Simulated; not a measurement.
How long does PBE0 take for CH3Si2?

CH3Si2 (SMILES [C-]#[Si][SiH3]) has 6 atoms, and is taken here with a charge of −1 and with spin multiplicity 1. A geometry optimisation at the PBE0-D4/def2-TZVPD level (150 basis functions) needed 79 s, on 2 threads of an Arm Neoverse V2.

Neighbour distances: Si–Si 2.23 Å, Si–C 1.69 Å, Si–H 1.52 Å. Single points, computed with an electronic-structure code. Each one ran with 1 thread of an Intel Xeon 6975P-C (Granite Rapids).

Method     Basis                     Energy (hartree)  HOMO–LUMO gap (eV)  Wall time  Notes
r²SCAN-D4  def2-SVPD (92 functions)  −618.46238        2.91                1.1 s      no search from other starts
HF         STO-3G (26 functions)     −609.89679        –                   0.08 s

No ratio is drawn from the two times, since the runs differ in settings.

Neighbour distances at the start: Si–Si 2.23 Å, Si–C 1.69 Å, Si–H 1.52 Å. Geometry optimisation, computed with an electronic-structure code. Settings: def2-TZVPD (150 functions). PBE0-D4 took 79 s on 2 threads of an Arm Neoverse V2. Result: energy −618.59478 hartree.

The PBE0-D4/def2-TZVPD run was launched with:
    dft run in.yaml --threads 2 --pin off --events-out ev --progress --plain --max-ram 4352MiB

Each time is the wall time of a single run on a shared host, where other jobs can slow it. The program was a development build of December 2026, and later builds may differ in speed. Unless noted, its times include a search for a lower state from other starts. Results belong to these settings; their convergence is not shown here.
